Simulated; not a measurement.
# Timings for Al2SiH5F: HF and r²SCAN

Al2SiH5F has 9 atoms, and is taken here as neutral and with spin multiplicity 1. A run at the r²SCAN-D4/def2-SVP level (93 basis functions) needed 5.4 s, on 1 thread of an Intel Xeon at 2.5 GHz (Skylake/Cascade Lake). Every run below took under ten seconds.

Neighbour distances: Al–Si 2.45 to 2.63 Å, Al–Al 2.70 Å, Al–F 1.65 Å, Al–H 1.55 to 1.73 Å. Single points, computed with an electronic-structure code. Each one ran with 1 thread of an Intel Xeon at 2.5 GHz (Skylake/Cascade Lake).
- r²SCAN-D4 (def2-SVP, 93 functions; no search from other starts): 5.4 s; energy −876.69405 hartree
- HF (STO-3G, 37 functions): 0.75 s; energy −864.41615 hartree

No ratio is drawn from the two times, since the runs differ in settings.

The r²SCAN-D4/def2-SVP run was launched with `dft run input.yaml --threads 1 --pin off --max-ram 2610MiB --events-out events.jsonl --progress --plain --runs-dir runs`.

Each time is the wall time of a single run on a shared host, where other jobs can slow it. The program was a development build of December 2026, and later builds may differ in speed. Unless noted, its times include a search for a lower state from other starts. Results belong to these settings; their convergence is not shown here.
